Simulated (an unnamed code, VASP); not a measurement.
LuF: results and run times by method

The system is a crystal of composition LuF. A run at the r²SCAN level (2 atoms, 12×12×10 k mesh) took 7.3 min in VASP, with 1 MPI rank on an Intel Xeon.

Starting cell: 2 atoms, space group P6/mmm, edges of 3.590, 3.590 and 4.271 Å, angles of 90°, 90° and 120°, 23.83 Å³ per atom. Relaxation of cell and atoms, computed with the unnamed code. Settings: plane waves to 420 eV with PAW; a 12×12×10 k mesh; no spin polarisation; PBE. Result: relaxed volume 23.79 Å³/atom, no gap.

Another cell: 2 atoms, space group P6/mmm, edges of 3.584, 3.584 and 4.277 Å, angles of 90°, 90° and 120°, 23.79 Å³ per atom. Single point with forces and stress, run with VASP 6.6.1. Settings: plane waves to 660 eV with PAW (F, Lu); a 12×12×10 k mesh; no spin polarisation. r²SCAN took 7.3 min with 1 MPI rank on an Intel Xeon. Result: no gap, pressure −1.2 GPa.

The time of r²SCAN includes a first step with PBE, which took 79 s.

Each step of the r²SCAN run was launched with:
    mpirun -np 1 vasp_std > vasp.out

Times are wall-clock times, each measured once on a shared host, where other jobs can slow it. The results hold for the settings shown, and need not be converged.
